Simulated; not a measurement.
# CH3O2S: results and run times by method

CH3O2S (SMILES CO[S]=O) has 7 atoms, and is taken here as neutral and with spin multiplicity 2. A geometry optimisation at the B3LYP-D4/def2-TZVPP level (177 basis functions) finished in 75 s, on 4 threads of an Arm Neoverse V2. Every run below took under five minutes.

Neighbour distances at the start: S–O 1.51 to 1.70 Å, C–O 1.43 Å, C–H 1.11 Å. Geometry optimisations, computed with an electronic-structure code. Settings: unrestricted.

| Method | Basis | Energy (hartree) | Dipole (D) | Wall time | Hardware |
| --- | --- | --- | --- | --- | --- |
| PBE-D4 | def2-SVP (75 functions) | −587.84661 | 1.38 | 4.8 s | 2 threads, Arm Neoverse V2 |
| r²SCAN-D4 | def2-TZVPP (177 functions) | −588.48300 | 1.99 | 96 s | 4 threads, Arm Neoverse V2 |
| HF | 6-31G* (70 functions) | −586.77733 | 2.25 | 13 s | 2 threads, Arm Neoverse V2 |
| B3LYP-D4 | def2-TZVPP (177 functions) | −588.62839 | 2.03 | 75 s | 4 threads, Arm Neoverse V2 |
| PBE0-D4 | def2-TZVPP (177 functions) | −588.25904 | 2.06 | 62 s | 4 threads, Intel Xeon Platinum 8488C (Sapphire Rapids) |

No ratio to PBE-D4/def2-SVP is drawn for r²SCAN-D4/def2-TZVPP, B3LYP-D4/def2-TZVPP or PBE0-D4/def2-TZVPP, since the runs differ in hardware and settings.

The B3LYP-D4/def2-TZVPP run was launched with `dft run input.yaml --threads 4 --pin off --max-ram 10240MiB --backend cpu --events-out ev --progress --plain --runs-dir out`.

Each time is the wall time of a single run on a shared host, where other jobs can slow it. The program was a development build of December 2026, and later builds may differ in speed. Unless noted, its times include a search for a lower state from other starts. Results belong to these settings; their convergence is not shown here.
